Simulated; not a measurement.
# The cost of calculations on PSO2

PSO2 (SMILES [O]SP=O) has 4 atoms, and is taken here as neutral and with spin multiplicity 2. A run at the r²SCAN-D4/def2-SVP level (64 basis functions) took 1.4 s, on 1 thread of an Intel Xeon 6975P-C (Granite Rapids). Every run below took under ten seconds.

Neighbour distances: P–S 2.23 Å, S–O 1.47 Å, P–O 1.45 Å. Single points, computed with an electronic-structure code. Settings: unrestricted. Each run used 1 thread of an Intel Xeon 6975P-C (Granite Rapids).
- r²SCAN-D4 (def2-SVP, 64 functions; no search from other starts): 1.4 s; energy −889.45588 hartree
- HF (STO-3G, 28 functions): 0.69 s; energy −877.66696 hartree

No ratio is drawn from the two times, since the runs differ in settings. ⟨S²⟩ of the unrestricted determinant reaches 1.26, against 0.75 for a pure spin state.

The r²SCAN-D4/def2-SVP run was launched with `dft run input.yaml --threads 1 --pin off --max-ram 2610MiB --events-out events.jsonl --progress --plain --runs-dir runs`.

Each time is the wall time of a single run on a shared host, where other jobs can slow it. The times of the program are those of a development build of December 2026. Unless noted, its times include a search for a lower state from other starts. The results hold for the settings shown, and need not be converged.
